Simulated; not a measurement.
# Timings for C2H5NOS: BLYP, CCSD(T) and more

C2H5NOS (SMILES CN=C(O)S) has 10 atoms, and is taken here as neutral and with spin multiplicity 1. A run at the CCSD(T)/def2-TZVPP level (236 basis functions) finished in 29 s, on 4 threads of an Intel Xeon 6975P-C (Granite Rapids). Every run below took under a minute.

Neighbour distances include: C–S 1.77 Å, C–O 1.34 Å, C–N 1.26 to 1.44 Å, S–H 1.34 Å. Single points, computed with an electronic-structure code. Each one ran with 4 threads of an Intel Xeon 6975P-C (Granite Rapids).

| Method | Basis | Energy (hartree) | Correlation energy (hartree) | HOMO–LUMO gap (eV) | Dipole (D) | Wall time | Notes |
| --- | --- | --- | --- | --- | --- | --- | --- |
| BLYP-D4 | def2-TZVPP (236 functions) | −607.43139 | – | 5.40 | – | 0.95 s |  |
| revPBE-D4 | def2-TZVPP (236 functions) | −607.37182 | – | 5.44 | – | 0.85 s |  |
| B97M-V | def2-TZVPP (236 functions) | −607.34606 | – | 6.03 | – | 2.6 s |  |
| r²SCAN-D4 | def2-TZVPP (236 functions) | −607.34046 | – | 5.88 | 1.36 | 1.7 s | also forces |
| HF | aug-pcseg-2 (349 functions) | −605.56136 | – | – | 1.46 | 3.6 s | also forces |
| HSE06-D4 | def2-TZVPP (236 functions) | −607.09023 | – | 6.88 | – | 1.4 s |  |
| PBE0-D4 | def2-TZVPP (236 functions) | −607.10854 | – | 7.67 | – | 1.4 s |  |
| r²SCANh-D4 | def2-TZVPP (236 functions) | −607.32559 | – | 6.71 | – | 1.9 s |  |
| PBE-QIDH | def2-TZVPP (236 functions) | −606.98310 | – | – | – | 2.4 s | 9 frozen orbitals |
| MP2 | def2-QZVPP (448 functions) | −606.61326 | −1.02190 | – | – | 10 s | 9 frozen orbitals |
| RPA@PBE | def2-TZVPP (236 functions) | −607.02771 | −1.51922 | – | – | 2.2 s | 9 frozen orbitals |
| CCSD(T) | def2-TZVPP (236 functions) | −606.59829 | −1.02778 | – | – | 29 s | 9 frozen orbitals |

On like hardware and at like settings, PBE-QIDH/def2-TZVPP took about as long as B97M-V/def2-TZVPP, RPA@PBE/def2-TZVPP about 0.87 times as long and CCSD(T)/def2-TZVPP about 11 times as long. A ratio under one can come from fewer iterations or a quieter host. No ratio to B97M-V/def2-TZVPP is drawn for MP2/def2-QZVPP, since the runs differ in settings.

The CCSD(T)/def2-TZVPP run was launched with `dft run in.yaml --threads 4 --pin off --events-out ev --progress --plain --max-ram 10444MiB`.

Each time is the wall time of a single run on a shared host, where other jobs can slow it. The program was a development build of December 2026, and later builds may differ in speed. Unless noted, its times include a search for a lower state from other starts. Results belong to these settings; their convergence is not shown here.
